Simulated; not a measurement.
# C2H6F2HfO2: results and run times by method

C2H6F2HfO2 (SMILES C[O][Hf]([F])([F])[O]C) has 13 atoms, and is taken here as neutral and with spin multiplicity 1. A run at the CCSD(T)/def2-TZVPP level (326 basis functions) took 26 s, on one NVIDIA H100 GPU and 2 threads of an AMD EPYC 7R13 (Zen 3). Every run below took under a minute.

Neighbour distances: Hf–F 1.92 Å, Hf–O 1.91 Å, C–O 1.39 Å, C–H 1.09 Å. Single points, run with an electronic-structure code. Settings: core potential. Each run used one NVIDIA H100 GPU and 2 threads of an AMD EPYC 7R13 (Zen 3).

| Method | Basis | Energy (hartree) | Correlation energy (hartree) | HOMO–LUMO gap (eV) | Dipole (D) | Wall time | Notes |
| --- | --- | --- | --- | --- | --- | --- | --- |
| BLYP-D4 | def2-TZVPP (326 functions) | −478.38838 | – | 5.86 | – | 13 s |  |
| revPBE-D4 | def2-TZVPP (326 functions) | −478.39110 | – | 5.99 | – | 15 s |  |
| B97M-V | def2-TZVPP (326 functions) | −478.35410 | – | 6.44 | – | 8.5 s |  |
| r²SCAN-D4 | def2-TZVPP (326 functions) | −478.28817 | – | 6.81 | 3.23 | 9.5 s | also forces |
| HSE06-D4 | def2-TZVPP (326 functions) | −477.98465 | – | 7.46 | – | 8.5 s |  |
| PBE0-D4 | def2-TZVPP (326 functions) | −478.00597 | – | 8.21 | – | 9.5 s |  |
| r²SCANh-D4 | def2-TZVPP (326 functions) | −478.24480 | – | 7.60 | – | 10 s |  |
| PBE-QIDH | def2-TZVPP (326 functions) | −477.86816 | – | – | – | 6.0 s | 6 frozen orbitals |
| MP2 | def2-QZVPP (603 functions) | −477.62840 | −1.80114 | – | – | 13 s | 6 frozen orbitals |
| RPA@PBE | def2-TZVPP (326 functions) | −478.21618 | −2.51687 | – | – | 14 s | 6 frozen orbitals |
| CCSD(T) | def2-TZVPP (326 functions) | −477.52659 | −1.72046 | – | – | 26 s | 6 frozen orbitals |

No ratio to BLYP-D4/def2-TZVPP is drawn for the higher levels, because of different settings or a GPU on a shared host.

The CCSD(T)/def2-TZVPP run was launched with `dft run in.yaml --threads 2 --pin off --events-out ev --progress --plain --max-ram 32768MiB --backend cuda --devices 0, --max-vram 18GiB`.

Times are wall-clock times, each measured once on a host shared with other jobs, which makes it rough. Other jobs may have used the GPU too. The times of the program are those of a development build of December 2026. Unless noted, its times include a search for a lower state from other starts. Results belong to these settings; their convergence is not shown here.
